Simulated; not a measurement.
# How long does PBE0-DH take for CH3FS2?

CH3FS2 has 7 atoms, and is taken here with a charge of −1 and with spin multiplicity 2. A run at the PBE0-DH/cc-pVTZ level (170 basis functions) finished in 64 s, on 2 threads of an Arm Neoverse V2.

Neighbour distances include: S–S 2.09 Å, C–S 1.82 Å, C–F 1.38 Å, S–H 1.35 Å. Single point, run with an electronic-structure code. Settings: def2-TZVPD (196 functions); unrestricted; no search from other starts. PBE0 took 10 s on 1 thread of an Arm Neoverse V1. Result: energy −935.79034 hartree.

Another geometry was used too. Neighbour distances include: S–S 2.04 Å, C–S 1.79 Å, C–F 1.37 Å, S–H 1.35 Å. Single point with forces, run with an electronic-structure code. Settings: cc-pVTZ (170 functions); unrestricted. PBE0-DH (12 frozen orbitals) took 64 s on 2 threads of an Arm Neoverse V2. Result: energy −935.71879 hartree.

The PBE0-DH/cc-pVTZ run was launched with `dft run in.yaml --threads 2 --pin off --events-out ev --progress --plain --max-ram 4352MiB`.

Each time is the wall time of a single run on a host shared with other jobs, which makes it rough. The times of the program are those of a development build of December 2026. Unless noted, its times include a search for a lower state from other starts. Results belong to these settings; their convergence is not shown here.
